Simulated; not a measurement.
# The cost of calculations on C3H6N

C3H6N (SMILES C=CC[NH]) has 10 atoms, and is taken here as neutral and with spin multiplicity 2. A run at the CCSD(T)/def2-TZVPP level (208 basis functions) needed 97 s, on 4 threads of an Intel Xeon Platinum 8488C (Sapphire Rapids). Every run below took under five minutes.

Neighbour distances: C–N 1.43 Å, C–C 1.32 to 1.49 Å, N–H 1.02 Å, C–H 1.08 to 1.11 Å. Single points, computed with an electronic-structure code. Settings: unrestricted. Hardware for each run: 4 threads of an Intel Xeon Platinum 8488C (Sapphire Rapids).

| Method | Basis | Energy (hartree) | Correlation energy (hartree) | Dipole (D) | Wall time | Notes |
| --- | --- | --- | --- | --- | --- | --- |
| LDA | def2-TZVPP (208 functions) | −171.07702 | – | – | 0.85 s |  |
| revPBE-D4 | def2-TZVPP (208 functions) | −172.62127 | – | – | 1.4 s |  |
| B97M-V | def2-TZVPP (208 functions) | −172.64419 | – | – | 4.7 s |  |
| r²SCAN-D4 | def2-TZVPP (208 functions) | −172.54869 | – | 1.84 | 3.2 s | also forces |
| BHLYP-D4 | def2-TZVPP (208 functions) | −172.55386 | – | – | 2.4 s |  |
| HSE06-D4 | def2-TZVPP (208 functions) | −172.43465 | – | – | 2.2 s |  |
| PBE0-D4 | def2-TZVPP (208 functions) | −172.44512 | – | – | 3.1 s |  |
| PBE-QIDH | def2-TZVPP (208 functions) | −172.41040 | – | – | 5.5 s | 4 frozen orbitals |
| MP2 | def2-QZVPP (408 functions) | −172.26023 | −0.71003 | – | 21 s | 4 frozen orbitals |
| RPA@PBE | def2-TZVPP (208 functions) | −172.62768 | −1.12821 | – | 3.2 s | 4 frozen orbitals |
| CCSD(T) | def2-TZVPP (208 functions) | −172.28072 | −0.73853 | – | 97 s | 4 frozen orbitals |

No ratio to LDA/def2-TZVPP is drawn for the higher levels, because of different settings or searches for a lower state.

The CCSD(T)/def2-TZVPP run was launched with `dft run in.yaml --threads 4 --pin off --events-out ev --progress --plain --max-ram 10444MiB`.

Each time is the wall time of a single run on a shared host, where other jobs can slow it. The program was a development build of December 2026, and later builds may differ in speed. Unless noted, its times include a search for a lower state from other starts. Results belong to these settings; their convergence is not shown here.
